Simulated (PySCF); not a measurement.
TaHSF4: results and run times by method

TaHSF4 has 7 atoms, and is taken here as neutral and with spin multiplicity 1. A run at the CCSD(T)/def2-SVP level (111 basis functions) finished in 4.6 min in PySCF, on 2 threads of an Intel Xeon Platinum 8259CL (Cascade Lake).

Neighbour distances: Ta–S 2.37 Å, Ta–F 1.85 to 1.88 Å, S–H 1.34 Å. Single points, computed with PySCF 2.14.0. Settings: density fitting; core potential. Hardware for each run: 2 threads of an Intel Xeon Platinum 8259CL (Cascade Lake).

Method     Basis                       Energy (hartree)  Correlation energy (hartree)  HOMO–LUMO gap (eV)  Dipole (D)  Wall time  Notes
PBE-D4     def2-TZVPP (236 functions)  −855.21861        –                             3.78                0.88        32 s
SVWN5      def2-TZVPP (236 functions)  −851.74563        –                             3.68                1.00        25 s
r²SCAN-D4  def2-TZVPP (236 functions)  −855.57441        –                             4.21                0.93        46 s
B3LYP-D4   def2-TZVPP (236 functions)  −855.76409        –                             5.39                0.98        21 s
PBE0-D4    def2-TZVPP (236 functions)  −855.18835        –                             5.87                0.98        22 s
ωB97M-V    def2-TZVPP (236 functions)  −855.51621        –                             10.29               0.90        1.9 min
PBE-QIDH   def2-TZVPP (236 functions)  −854.96133        –                             –                   –           26 s       9 frozen orbitals
MP2        def2-TZVPP (236 functions)  −854.36251        −1.58318                      –                   –           9.3 s      9 frozen orbitals
CCSD(T)    def2-SVP (111 functions)    −853.30421        −1.20562                      –                   –           4.6 min    9 frozen orbitals

With matching settings and hardware, ωB97M-V/def2-TZVPP took about 3.7 times as long as PBE-D4/def2-TZVPP, PBE-QIDH/def2-TZVPP about 0.84 times and MP2/def2-TZVPP about 0.30 times. A ratio under one can come from fewer iterations or a quieter host. No ratio to PBE-D4/def2-TZVPP is drawn for CCSD(T)/def2-SVP, since the runs differ in settings.

The CCSD(T)/def2-SVP run was launched with:
    python input.py

Times are wall-clock times, each measured once on a host shared with other jobs, which makes it rough. The results hold for the settings shown, and need not be converged.
